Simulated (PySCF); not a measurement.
# How long does MP2 take for C2HF3O?

C2HF3O (SMILES FC1OC1(F)F) has 7 atoms, and is taken here as neutral and with spin multiplicity 1. A run at the MP2/6-311++G(2d,2p) level (172 basis functions) finished in 18 s in PySCF, on 1 thread of an Arm Neoverse V1. Every run below took under five minutes.

Neighbour distances: C–F 1.32 to 1.33 Å, C–O 1.37 to 1.42 Å, C–C 1.45 Å, C–H 1.09 Å. Single points, computed with PySCF 2.14.0.

| Method | Basis | Energy (hartree) | Correlation energy (hartree) | HOMO–LUMO gap (eV) | Dipole (D) | Wall time | Hardware | Notes |
| --- | --- | --- | --- | --- | --- | --- | --- | --- |
| BLYP | def2-TZVP (192 functions) | −451.66040 | – | 8.43 | 1.70 | 4.3 min | 1 thread, Intel Xeon at 2.5 GHz (Skylake/Cascade Lake) | also forces |
| r²SCAN | 6-31+G* (110 functions) | −451.32936 | – | 8.82 | 1.86 | 2.2 min | 1 thread, Intel Xeon at 2.5 GHz (Skylake/Cascade Lake) | also forces |
| HF | def2-SVP (89 functions) | −449.08389 | – | 18.81 | 2.25 | 14 s | 1 thread, Intel Xeon at 2.5 GHz (Skylake/Cascade Lake) | also forces |
| B3LYP | 6-31G* (92 functions) | −451.49983 | – | 11.33 | 1.70 | 58 s | 1 thread, Intel Xeon at 2.5 GHz (Skylake/Cascade Lake) | Cartesian functions; also forces |
| PBE0 | def2-SVP (89 functions) | −450.72993 | – | 11.59 | 1.80 | 55 s | 1 thread, Intel Xeon at 2.5 GHz (Skylake/Cascade Lake) | also forces |
| B2PLYP | aug-cc-pVDZ (147 functions) | −451.24243 | – | – | – | 67 s | 1 thread, Arm Neoverse V1 | 6 frozen orbitals |
| MP2 | 6-31G (56 functions) | −449.90997 | −0.65758 | – | – | 13 s | 1 thread, Intel Xeon at 2.5 GHz (Skylake/Cascade Lake) | 6 frozen orbitals; also forces |
| MP2 | 6-311++G(2d,2p) (172 functions) | −450.75958 | −1.17374 | – | – | 18 s | 1 thread, Arm Neoverse V1 | 6 frozen orbitals |

On like hardware and at like settings, PBE0/def2-SVP took about 4.1 times as long as HF/def2-SVP. No ratio to HF/def2-SVP is drawn for the other higher levels, since the runs differ in hardware or settings.

The MP2/6-311++G(2d,2p) run was launched with `OMP_NUM_THREADS=1 python job.py`.

Times are wall-clock times, each measured once on a shared host, where other jobs can slow it. Results belong to these settings; their convergence is not shown here.
